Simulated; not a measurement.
# Timings for C2Al: PBE, RPA@PBE and more

C2Al has 3 atoms, and is taken here with a charge of +1 and with spin multiplicity 3, which need not be its ground state. A run at the RPA@PBE/cc-pVTZ level (94 basis functions) finished in 96 s, on one NVIDIA H100 GPU and 2 threads of an AMD EPYC 7R13 (Zen 3).

Neighbour distances: Al–C 1.93 Å. Single points, computed with an electronic-structure code. Settings: unrestricted.

| Method | Basis | Energy (hartree) | Correlation energy (hartree) | Wall time | Hardware | Notes |
| --- | --- | --- | --- | --- | --- | --- |
| LDA | cc-pVTZ (94 functions) | −316.14722 | – | 98 s | 1 × NVIDIA H100 + 2 threads, AMD EPYC 7R13 (Zen 3) |  |
| PBE | cc-pVTZ (94 functions) | −317.70919 | – | 35 s | 1 × NVIDIA H100 + 2 threads, AMD EPYC 7R13 (Zen 3) |  |
| r²SCAN | cc-pVTZ (94 functions) | −317.88987 | – | 41 s | 1 × NVIDIA H100 + 2 threads, AMD EPYC 7R13 (Zen 3) |  |
| HF | cc-pVTZ (94 functions) | −317.11091 | – | 13 s | 1 thread, AMD EPYC 7R13 (Zen 3) |  |
| B3LYP | cc-pVTZ (94 functions) | −317.96694 | – | 29 s | 1 × NVIDIA H100 + 2 threads, AMD EPYC 7R13 (Zen 3) |  |
| PBE0 | cc-pVTZ (94 functions) | −317.73889 | – | 28 s | 1 × NVIDIA H100 + 2 threads, AMD EPYC 7R13 (Zen 3) |  |
| ωB97M-V | cc-pVTZ (94 functions) | −317.90281 | – | 39 s | 1 × NVIDIA H100 + 2 threads, AMD EPYC 7R13 (Zen 3) |  |
| B2PLYP | cc-pVTZ (94 functions) | −317.76366 | – | 30 s | 1 × NVIDIA H100 + 2 threads, AMD EPYC 7R13 (Zen 3) | 7 frozen orbitals |
| MP2 | cc-pVDZ (46 functions) | −317.22750 | −0.14333 | 4.4 s | 1 thread, Arm Neoverse V2 | 7 frozen orbitals |
| RPA@PBE | cc-pVTZ (94 functions) | −317.50342 | −0.44941 | 96 s | 1 × NVIDIA H100 + 2 threads, AMD EPYC 7R13 (Zen 3) | 7 frozen orbitals |

No ratio to PBE/cc-pVTZ is drawn for the higher levels, because of different hardware or settings or searches for a lower state. ⟨S²⟩ of the unrestricted determinant reaches 3.80, against 2.00 for a pure spin state.

The RPA@PBE/cc-pVTZ run was launched with `dft run in.yaml --threads 2 --pin off --events-out ev --progress --plain --max-ram 24576MiB --backend cuda --devices 0, --max-vram 18GiB`.

Each time is the wall time of a single run on a host shared with other jobs, which makes it rough. Other jobs may have used the GPU too. The program was a development build of December 2026, and later builds may differ in speed. Unless noted, its times include a search for a lower state from other starts. Results belong to these settings; their convergence is not shown here.
